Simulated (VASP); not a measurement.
# The cost of calculations on Ta3Au

The system is a crystal of composition Ta3Au. A relaxation of cell and atoms at the r²SCAN level (8 atoms, 6×6×6 k mesh) took 15 min in VASP, with 1 MPI rank on an Intel Xeon.

Starting cell: 8 atoms, space group Pm-3n, edges of 5.220 Å, angles of 90°, 17.78 Å³ per atom. Relaxations of cell and atoms, run with VASP 6.6.1. Settings: no spin polarisation.

| Method | Basis | k mesh | Relaxed volume (Å³/atom) | Gap (eV) | Wall time | Hardware |
| --- | --- | --- | --- | --- | --- | --- |
| PBE | PAW (Au, Ta_pv), 520 eV | 6×6×6 | 17.97 | none | 2.4 min | 4 MPI ranks, Intel Xeon Platinum 8559C (Emerald Rapids) |
| PBEsol | PAW (Au, Ta_pv), 500 eV | 8×8×8 | 17.35 | none | 8.4 min | 1 MPI rank, AMD EPYC (Zen 5) |
| r²SCAN | PAW (Au, Ta_pv), 550 eV | 6×6×6 | 17.72 | none | 15 min | 1 MPI rank, Intel Xeon |

No ratio to PBE is drawn for r²SCAN, since the runs differ in hardware and settings. The time of r²SCAN includes a first relaxation with PBE, which took 3.5 min.

Each step of the r²SCAN run was launched with `mpirun -np 1 vasp_std > vasp.out`.

Each time is the wall time of a single run on a shared host, where other jobs can slow it. The results hold for the settings shown, and need not be converged.
